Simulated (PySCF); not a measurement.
# What CAM-B3LYP and PBE0 cost for C5H13B2N

C5H13B2N (SMILES BCBN1CCCC1) has 21 atoms, and is taken here as neutral and with spin multiplicity 1. An NMR calculation at the PBE0/pcSseg-1 level (201 basis functions) needed 55 s in PySCF, on 1 thread of an Arm Neoverse N1. Every run below took under five minutes.

Neighbour distances include: C–N 1.46 to 1.47 Å, B–N 1.39 Å, C–C 1.52 to 1.53 Å, B–C 1.54 to 1.60 Å. NMR calculations, run with PySCF 2.14.0 (with in-house routines). Settings: pcSseg-1 (201 functions); density fitting. Hardware for each run: 1 thread of an Arm Neoverse N1.
- CAM-B3LYP: 66 s; mean C shielding 140.8 ppm, mean H shielding 27.82 ppm, HOMO–LUMO gap 8.36 eV
- PBE0 (also field gradients): 55 s; mean C shielding 142.4 ppm, mean H shielding 27.70 ppm, HOMO–LUMO gap 5.92 eV

No cost ratio is given, since the runs differ in settings.

Times are wall-clock times, each measured once on a shared host, where other jobs can slow it. Results belong to these settings; their convergence is not shown here.
